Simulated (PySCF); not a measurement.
# How long does PBE0 take for C5H8OS2?

C5H8OS2 (SMILES O=CC1CCSCS1) has 16 atoms, and is taken here as neutral and with spin multiplicity 1. A TDDFT calculation at the PBE0/def2-SVPD level (241 basis functions) needed 64 s in PySCF, on 1 thread of an Intel Xeon Platinum 8259CL (Cascade Lake).

Neighbour distances: C–S 1.81 to 1.85 Å, C–O 1.20 Å, C–C 1.50 to 1.52 Å, C–H 1.09 to 1.11 Å. TDDFT calculations with polarisability and fields on a grid, computed with PySCF 2.14.0 (with in-house routines). Settings: def2-SVPD (241 functions); density fitting. Each one ran with 1 thread of an Intel Xeon Platinum 8259CL (Cascade Lake).

| Method | Lowest singlet excitation (eV) | HOMO–LUMO gap (eV) | Wall time | Notes |
| --- | --- | --- | --- | --- |
| PBE0 | 4.23 | 5.40 | 64 s | 6 singlets and 2 triplets |
| ωB97X-D | 4.37 | 9.02 | 66 s | 1 singlet and 5 triplets; Tamm–Dancoff |

No cost ratio is given, since the runs differ in settings.

Times are wall-clock times, each measured once on a host shared with other jobs, which makes it rough. Results belong to these settings; their convergence is not shown here.
